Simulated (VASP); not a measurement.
# What PBEsol and r²SCAN cost for YZrF7

The system is a crystal of composition YZrF7. A run at the r²SCAN level (18 atoms, 4×4×3 k mesh) needed 22 min in VASP, with 1 MPI rank on an Intel Xeon 6975P-C (Granite Rapids).

Cell: 18 atoms, space group P2_1, edges of 6.030, 5.700 and 8.198 Å, angles of 90°, 102.6° and 90°, 15.28 Å³ per atom. Single points with forces, stress and field gradients, run with VASP 6.6.1. Settings: plane waves to 520 eV with PAW (F, Y_sv, Zr_sv); a 4×4×3 k mesh; no spin polarisation.
- PBEsol: 22 min with 1 MPI rank on an AMD EPYC 7R43 (Zen 3); gap 6.18 eV, pressure −0.9 GPa, largest force 0.100 eV/Å
- r²SCAN: 22 min with 1 MPI rank on an Intel Xeon 6975P-C (Granite Rapids); gap 6.87 eV, pressure 0.2 GPa, largest force 0.017 eV/Å

No cost ratio is given, since the runs differ in hardware. The gap is 0.69 eV wider with r²SCAN than with PBEsol. The time of r²SCAN includes a first step with PBE, which took 4.9 min. A busy host probably lengthened the runs of PBEsol and r²SCAN.

Each step of the r²SCAN run was launched with `mpirun -np 1 vasp_std > vasp.out`.

Times are wall-clock times, each measured once on a host shared with other jobs, which makes it rough. Gaps are read on the k mesh, which can miss the band edges. The results hold for the settings shown, and need not be converged.
